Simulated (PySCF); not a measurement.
# C4H9ClSi at 2 levels of theory: results, times and hardware

C4H9ClSi (SMILES CC(Cl)C=C[SiH3]) has 15 atoms, and is taken here as neutral and with spin multiplicity 1. An NMR calculation at the PBE0/pcSseg-1 level (161 basis functions) finished in 51 s in PySCF, on 1 thread of an Intel Xeon at 2.5 GHz. Every run below took under a minute.

Neighbour distances include: C–Cl 1.80 Å, Si–C 1.88 Å, C–C 1.34 to 1.52 Å, Si–H 1.49 to 1.50 Å. NMR calculations, computed with PySCF 2.14.0 (with in-house routines). Settings: pcSseg-1 (161 functions); density fitting. Each one ran with 1 thread of an Intel Xeon at 2.5 GHz.

| Method | Mean C shielding (ppm) | Mean H shielding (ppm) | HOMO–LUMO gap (eV) | Wall time | Notes |
| --- | --- | --- | --- | --- | --- |
| PBE0 | 89.5 | 27.34 | 7.06 | 51 s | continuum solvent, chloroform |
| WP04 | 76.7 | 28.03 | 6.12 | 50 s |  |

No ratio is drawn from the two times, since the runs differ in settings.

Each time is the wall time of a single run on a host shared with other jobs, which makes it rough. The results hold for the settings shown, and need not be converged.
